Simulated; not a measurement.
# What PBE and CCSD(T) cost for C8H6S

C8H6S has 15 atoms, and is taken here with a charge of +1 and with spin multiplicity 2. A run at the CCSD(T)/def2-TZVPP level (374 basis functions) took 3.8 min, on one NVIDIA H100 GPU and 2 threads of an AMD EPYC 7R13 (Zen 3). Every run below took under five minutes.

Neighbour distances: C–S 1.72 to 1.73 Å, C–C 1.35 to 1.43 Å, C–H 1.08 Å. Single points, computed with an electronic-structure code. Settings: unrestricted. Each one ran with one NVIDIA H100 GPU and 2 threads of an AMD EPYC 7R13 (Zen 3).

| Method | Basis | Energy (hartree) | Correlation energy (hartree) | Wall time | Notes |
| --- | --- | --- | --- | --- | --- |
| PBE-D4 | def2-TZVPP (374 functions) | −705.94449 | – | 15 s |  |
| r²SCAN-D4 | def2-TZVPP (374 functions) | −706.29364 | – | 19 s |  |
| B3LYP-D4 | def2-TZVPP (374 functions) | −706.53739 | – | 18 s |  |
| PBE0-D4 | def2-TZVPP (374 functions) | −705.99667 | – | 15 s |  |
| ωB97M-V | def2-TZVPP (374 functions) | −706.34361 | – | 24 s |  |
| B2PLYP | def2-TZVPP (374 functions) | −706.08970 | – | 23 s | 13 frozen orbitals |
| MP2 | def2-QZVPP (706 functions) | −705.28894 | −1.43579 | 49 s | 13 frozen orbitals |
| CCSD(T) | def2-TZVPP (374 functions) | −705.31785 | −1.48823 | 3.8 min | 13 frozen orbitals |

No ratio to PBE-D4/def2-TZVPP is drawn for the higher levels, because of different settings or searches for a lower state. ⟨S²⟩ of the unrestricted determinant reaches 1.12, against 0.75 for a pure spin state. The T1 diagnostic reaches 0.050, so coupled cluster is less dependable here than usual. A busy host probably lengthened several of these runs.

The CCSD(T)/def2-TZVPP run was launched with `dft run in.yaml --threads 2 --pin off --events-out ev --progress --plain --max-ram 32768MiB --backend cuda --devices 0, --max-vram 18GiB`.

Times are wall-clock times, each measured once on a host shared with other jobs, which makes it rough. Other jobs may have used the GPU too. The times of the program are those of a development build of December 2026. Unless noted, its times include a search for a lower state from other starts. The results hold for the settings shown, and need not be converged.
